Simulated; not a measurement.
# The cost of calculations on TaMo31S63

The system is a supercell of composition TaMo31S63 with a charge of +1 per cell. A run at the HSE06 level (95 atoms, 1×1×1 shifted k mesh) finished in 88 s, on one NVIDIA H100 GPU and 4 threads of an AMD EPYC 7R13 (Zen 3), building on an earlier run. Every run below took under five minutes.

Cell: 95 atoms, edges of 12.489, 12.489 and 12.083 Å, angles of 90°, 90° and 120°, 17.18 Å³ per atom. Single points with forces, computed with an electronic-structure code. Settings: spin-polarised; total moment held. Each one ran with one NVIDIA H100 GPU and 4 threads of an AMD EPYC 7R13 (Zen 3).

| Method | Basis | k mesh | Gap (eV) | Largest force (eV/Å) | Net moment (μB) | Wall time | Notes |
| --- | --- | --- | --- | --- | --- | --- | --- |
| PBE | PAW (an earlier set), 420 eV | 2×2×2 shifted | none | 0.097 | 2.00 | 35 s | started from an earlier run; also populations, field gradients and analysis of states |
| r²SCAN | PAW (an earlier set), 500 eV | 1×1×1 shifted | none | 0.234 | 2.00 | 7.0 s |  |
| HSE06 | PAW (an earlier set), 420 eV | 1×1×1 shifted | – | 0.573 | – | 88 s | started from an earlier run; also populations, field gradients and analysis of states |

No ratio to PBE is drawn for r²SCAN or HSE06, since the runs differ in settings. At one k point in this cell, the results of HSE06 may be off.

Times are wall-clock times, each measured once on a host shared with other jobs, which makes it rough. Other jobs may have used the GPU too. The program was a development build of December 2026, and later builds may differ in speed. With spin, its times can include a search for a lower state. The 1×1×1 mesh is coarse, and a denser one would cost more. Results belong to these settings; their convergence is not shown here.
